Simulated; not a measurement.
# The cost of calculations on GeAsH4

GeAsH4 has 6 atoms, and is taken here with a charge of +1 and with spin multiplicity 3, which need not be its ground state. A run at the CCSDT(Q)/cc-pVDZ level (74 basis functions) took 4.2 min, on 1 thread of an Intel Xeon at 2.5 GHz.

Neighbour distances: Ge–As 2.42 Å, As–H 1.52 Å, Ge–H 1.55 Å. Single points, computed with an electronic-structure code. Settings: cc-pVDZ (74 functions); unrestricted. Each one ran with 1 thread of an Intel Xeon at 2.5 GHz.

| Method | Energy (hartree) | Correlation energy (hartree) | Wall time | Notes |
| --- | --- | --- | --- | --- |
| PBE | −4314.16490 | – | 8.0 s |  |
| r²SCAN | −4314.80168 | – | 21 s | also forces |
| HF | −4311.48212 | – | 11 s |  |
| B3LYP | −4314.91487 | – | 11 s |  |
| BHLYP | −4314.78710 | – | 13 s |  |
| r²SCAN0 | −4314.77194 | – | 22 s |  |
| B2PLYP | −4313.97543 | – | 17 s | 28 frozen orbitals |
| MP2 | −4311.65116 | −0.16904 | 15 s | 28 frozen orbitals; no search from other starts; also forces |
| RPA@PBE | −4311.80759 | −0.36789 | 15 s | 28 frozen orbitals |
| CCSD(T) | −4311.69871 | −0.21659 | 51 s | 28 frozen orbitals; also forces |
| CCSDT(Q) | −4311.70020 | −0.21808 | 4.2 min | 28 frozen orbitals |

No ratio to PBE is drawn for the higher levels, because of different settings or searches for a lower state. CCSDT(Q) lies 1.49 millihartree below CCSD(T).

The CCSDT(Q) run was launched with `dft run in.yaml --threads 1 --pin off --events-out ev --progress --plain --max-ram 2393MiB`.

Each time is the wall time of a single run on a host shared with other jobs, which makes it rough. The program was a development build of December 2026, and later builds may differ in speed. Unless noted, its times include a search for a lower state from other starts. The results hold for the settings shown, and need not be converged.
